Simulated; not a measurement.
# The cost of calculations on BSiHOCl2

BSiHOCl2 (SMILES ClBO[Si]Cl) has 6 atoms, and is taken here as neutral and with spin multiplicity 3, which need not be its ground state. A run at the PBE0/def2-TZVPD level (221 basis functions) took 11 s, on 1 thread of an Intel Xeon 6975P-C (Granite Rapids). Every run below took under a minute.

Neighbour distances include: Si–Cl 2.04 Å, B–Cl 1.74 Å, Si–O 1.60 Å, B–O 1.33 Å. Single points, run with an electronic-structure code. Settings: unrestricted. Hardware for each run: 1 thread of an Intel Xeon 6975P-C (Granite Rapids).

| Method | Basis | Energy (hartree) | Wall time | Notes |
| --- | --- | --- | --- | --- |
| r²SCAN-D4 | def2-SVP (87 functions) | −1310.03621 | 2.4 s | no search from other starts |
| HF | STO-3G (38 functions) | −1293.64012 | 0.26 s |  |

No cost ratio is given, since the runs differ in settings.

Another geometry was used too. Neighbour distances include: Si–Cl 2.13 Å, B–Cl 1.78 Å, Si–O 1.69 Å, B–O 1.35 Å. Single point, run with an electronic-structure code. Settings: def2-TZVPD (221 functions); unrestricted. PBE0 took 11 s on 1 thread of an Intel Xeon 6975P-C (Granite Rapids). Result: energy −1310.15546 hartree.

The PBE0/def2-TZVPD run was launched with `dft run input.yaml --threads 1 --pin off --max-ram 2610MiB --events-out events.jsonl --progress --plain --runs-dir runs`.

Each time is the wall time of a single run on a shared host, where other jobs can slow it. The times of the program are those of a development build of December 2026. Unless noted, its times include a search for a lower state from other starts. The results hold for the settings shown, and need not be converged.
